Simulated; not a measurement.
# The cost of calculations on YC2

The system is a crystal of composition YC2. A relaxation of cell and atoms at the r²SCAN level (6 atoms, 4×4×6 k mesh) finished in 96 s, on 1 thread of a virtual AMD Turin (Zen 5). Every run below took under five minutes.

Starting cell: 6 atoms, space group P4_2/mnm, edges of 5.114, 5.114 and 3.294 Å, angles of 90°, 14.36 Å³ per atom. Relaxations of cell and atoms, run with an electronic-structure code. Settings: a 4×4×6 k mesh; no spin polarisation.
- PBE (plane waves to 420 eV with PAW): 59 s on 1 thread of an Arm Neoverse V2; relaxed volume 15.35 Å³/atom, no gap
- r²SCAN (plane waves to 500 eV with PAW): 96 s on 1 thread of a virtual AMD Turin (Zen 5); relaxed volume 15.31 Å³/atom, no gap

No ratio is drawn from the two times, since the runs differ in hardware and settings.

The r²SCAN run was launched with `dft run input.yaml --threads 1 --pin off --max-ram 3072MiB --backend cpu --events-out ev --progress --plain --runs-dir out`.

Times are wall-clock times, each measured once on a shared host, where other jobs can slow it. The times of the program are those of a development build of December 2026. The results hold for the settings shown, and need not be converged.
